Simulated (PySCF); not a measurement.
What TPSSh and B3LYP cost for EuPH3

EuPH3 has 5 atoms, and is taken here with a charge of +2 and with spin multiplicity 1. A run at the B3LYP level (64 basis functions) finished in 1.8 s in PySCF, on 2 threads of an Arm Neoverse V1, building on an earlier run. Every run below took under ten seconds.

Neighbour distances: Eu–P 3.14 Å, P–H 1.42 Å. Single points with forces, computed with PySCF 2.14.0. Settings: Eu lcecp-0-SVP with ECP53, P def2-SVP, H def2-SVP (64 functions); density fitting; 7 f electrons in the core, outside the multiplicity; started from an earlier run. Hardware for each run: 2 threads of an Arm Neoverse V1.

Method  Energy (hartree)  HOMO–LUMO gap (eV)  Wall time
B3LYP   −371.86083        5.55                1.8 s
TPSSh   −371.85813        5.40                2.5 s

No ratio is drawn from the two times, because of a start from an earlier run.

The B3LYP run was launched with:
    OMP_NUM_THREADS=2 python run.py

Times are wall-clock times, each measured once on a shared host, where other jobs can slow it. The results hold for the settings shown, and need not be converged.
